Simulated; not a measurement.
# C4H5BOS: results and run times by method

C4H5BOS (SMILES OC1=CB(S)C=C1) has 12 atoms, and is taken here as neutral and with spin multiplicity 1. A run at the CCSD(T)/def2-SVP level (127 basis functions) took 51 s, on 2 threads of an Intel Xeon at 2.5 GHz (Skylake/Cascade Lake).

Neighbour distances include: B–S 1.80 Å, C–O 1.35 Å, C–C 1.35 to 1.51 Å, B–C 1.55 to 1.60 Å. Single points, computed with an electronic-structure code. Hardware for each run: 2 threads of an Intel Xeon at 2.5 GHz (Skylake/Cascade Lake).
- MP2 (def2-TZVPP, 298 functions; 11 frozen orbitals): 37 s; energy −652.69545 hartree, correlation energy −1.12927 hartree
- CCSD(T) (def2-SVP, 127 functions; 11 frozen orbitals): 51 s; energy −652.14180 hartree, correlation energy −0.99913 hartree

No cost ratio is given, since the runs differ in settings.

Another geometry was used too. Neighbour distances include: B–S 1.77 Å, C–O 1.34 Å, C–C 1.33 to 1.48 Å, B–C 1.54 to 1.58 Å. Single point, run with an electronic-structure code. Settings: def2-SVP (127 functions); no search from other starts. r²SCAN-D4 took 6.9 s on 2 threads of an Intel Xeon at 2.5 GHz (Skylake/Cascade Lake). Result: energy −653.21390 hartree, HOMO–LUMO gap 2.35 eV.

The CCSD(T)/def2-SVP run was launched with `dft run input.yaml --threads 2 --pin off --max-ram 5220MiB --events-out events.jsonl --progress --plain --runs-dir runs`.

Each time is the wall time of a single run on a shared host, where other jobs can slow it. The times of the program are those of a development build of December 2026. Unless noted, its times include a search for a lower state from other starts. Results belong to these settings; their convergence is not shown here.
